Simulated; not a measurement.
# W2H2 at 3 levels of theory: results, times and hardware

W2H2 has 4 atoms, and is taken here as neutral and with spin multiplicity 1. A run at the PBE0-D4/def2-TZVP level (92 basis functions) finished in 0.75 s, on 4 threads of an Intel Xeon Platinum 8488C (Sapphire Rapids).

Neighbour distances: W–W 2.14 Å, W–H 1.70 Å. Single points, computed with an electronic-structure code. Settings: def2-TZVP (92 functions); core potential. Each one ran with 4 threads of an Intel Xeon Platinum 8488C (Sapphire Rapids).

| Method | Energy (hartree) | HOMO–LUMO gap (eV) | Wall time | Notes |
| --- | --- | --- | --- | --- |
| PBE-D4 | −135.31837 | 0.92 | 0.50 s | no search from other starts; started from an earlier run |
| r²SCAN-D4 | −135.27327 | 1.11 | 0.90 s | no search from other starts; started from an earlier run |
| PBE0-D4 | −135.17119 | 2.26 | 0.75 s |  |

No ratio to PBE-D4 is drawn for r²SCAN-D4 or PBE0-D4, because of different settings or a start from an earlier run.

The PBE0-D4 run was launched with `dft run in.yaml --threads 4 --pin off --events-out ev --progress --plain --max-ram 3916MiB`.

Times are wall-clock times, each measured once on a host shared with other jobs, which makes it rough. The program was a development build of December 2026, and later builds may differ in speed. Unless noted, its times include a search for a lower state from other starts. Results belong to these settings; their convergence is not shown here.
